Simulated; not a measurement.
# How long does PBE0 take for C4H9F3Ge?

C4H9F3Ge has 17 atoms, and is taken here as neutral and with spin multiplicity 3, which need not be its ground state. A run at the PBE0-D4/def2-TZVP level (319 basis functions) needed 2.8 min, on 4 threads of an Intel Xeon at 2.5 GHz.

Neighbour distances: Ge–C 1.95 to 2.00 Å, C–F 1.35 Å, C–H 1.10 Å. Single points, computed with an electronic-structure code. Settings: def2-TZVP (319 functions); unrestricted; no search from other starts. Each run used 4 threads of an Intel Xeon at 2.5 GHz.
- PBE-D4 (started from an earlier run): 46 s; energy −2533.52553 hartree
- r²SCAN-D4 (started from an earlier run): 37 s; energy −2534.09417 hartree
- PBE0-D4: 2.8 min; energy −2533.58138 hartree

No ratio to PBE-D4 is drawn for r²SCAN-D4 or PBE0-D4, because of different settings or a start from an earlier run.

The PBE0-D4 run was launched with `dft run in.yaml --threads 4 --pin off --events-out ev --progress --plain --max-ram 4787MiB`.

Each time is the wall time of a single run on a host shared with other jobs, which makes it rough. The program was a development build of December 2026, and later builds may differ in speed. The results hold for the settings shown, and need not be converged.
